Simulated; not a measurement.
# The cost of calculations on Ti10O20

The system is a slab of composition Ti10O20. A run at the HSE06 level (30 atoms, 6×2×1 k mesh) finished in 28 s, on one NVIDIA H100 GPU and 4 threads of an AMD EPYC 7R13 (Zen 3).

Cell: 30 atoms, edges of 3.811, 9.639 and 21.622 Å, angles of 90°. Single points, computed with an electronic-structure code. Settings: plane waves to 420 eV with PAW (an earlier set); no spin polarisation. Each run used one NVIDIA H100 GPU and 4 threads of an AMD EPYC 7R13 (Zen 3).
- PBE (12×6×1 mesh; also forces): 7.2 s; gap 2.22 eV, largest force 0.007 eV/Å
- HSE06 (6×2×1 mesh): 28 s; gap 3.72 eV

No cost ratio is given, since the runs differ in settings.

Another structure of this composition, at the start: 30 atoms, edges of 3.774, 9.545 and 21.548 Å, angles of 90°. Relaxation of the atoms, run with an electronic-structure code. Settings: plane waves to 500 eV with PAW (an earlier set); a 7×3×1 k mesh; no spin polarisation. r²SCAN+rVV10 took 12 min on 4 threads of an AMD EPYC 7R43 (Zen 3). Result: gap 2.64 eV.

The r²SCAN+rVV10 run was launched with `dft run input.yaml --threads 4 --pin off --max-ram 11264MiB --backend cpu --events-out ev --progress --plain --runs-dir out`.

Times are wall-clock times, each measured once on a shared host, where other jobs can slow it. Other jobs may have used the GPU too. The program was a development build of December 2026, and later builds may differ in speed. Gaps lie between the cell's highest filled and lowest empty level on the k mesh. The results hold for the settings shown, and need not be converged.
